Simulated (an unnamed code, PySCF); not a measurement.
# How long does CCSD(T) take for C4H4BCl3?

C4H4BCl3 (SMILES C#CC(CCl)B(Cl)Cl) has 12 atoms, and is taken here as neutral and with spin multiplicity 1. A run at the CCSD(T)/def2-SVP level (144 basis functions) needed 29 s in the unnamed code, on 4 threads of an Arm Neoverse V1. Every run below took under a minute.

Neighbour distances include: C–Cl 1.81 Å, B–Cl 1.75 Å, C–C 1.21 to 1.53 Å, B–C 1.59 Å. Single points, computed with the unnamed code. Each one ran with 4 threads of an Arm Neoverse V1.

| Method | Basis | Energy (hartree) | Correlation energy (hartree) | Wall time | Notes |
| --- | --- | --- | --- | --- | --- |
| MP2 | def2-TZVPP (337 functions) | −1558.40824 | −1.29899 | 12 s | 20 frozen orbitals |
| CCSD(T) | def2-SVP (144 functions) | −1557.55394 | −1.10957 | 29 s | 20 frozen orbitals |

No ratio is drawn from the two times, since the runs differ in settings.

Another geometry was used too. Neighbour distances include: C–Cl 1.78 Å, B–Cl 1.71 Å, C–C 1.20 to 1.53 Å, B–C 1.61 Å. NMR calculation with field gradients, computed with PySCF 2.14.0 (with in-house routines). Settings: pcSseg-1 (177 functions); density fitting; PBE0. Result: mean C shielding 123.9 ppm, mean H shielding 28.58 ppm, HOMO–LUMO gap 6.53 eV.

Neighbour distances include: C–Cl 1.78 Å, B–Cl 1.71 Å, C–C 1.20 to 1.53 Å, B–C 1.61 Å. Single point, run with the unnamed code. Settings: def2-SVP (144 functions); no search from other starts. r²SCAN-D4 took 2.2 s on 4 threads of an Arm Neoverse V1. Result: energy −1559.54366 hartree.

The CCSD(T)/def2-SVP run was launched with `dft run input.yaml --threads 4 --pin off --max-ram 7830MiB --events-out events.jsonl --progress --plain --runs-dir runs`.

Times are wall-clock times, each measured once on a shared host, where other jobs can slow it. The unnamed code was a development build of December 2026, and later builds may differ in speed. Unless noted, its times include a search for a lower state from other starts. The results hold for the settings shown, and need not be converged.
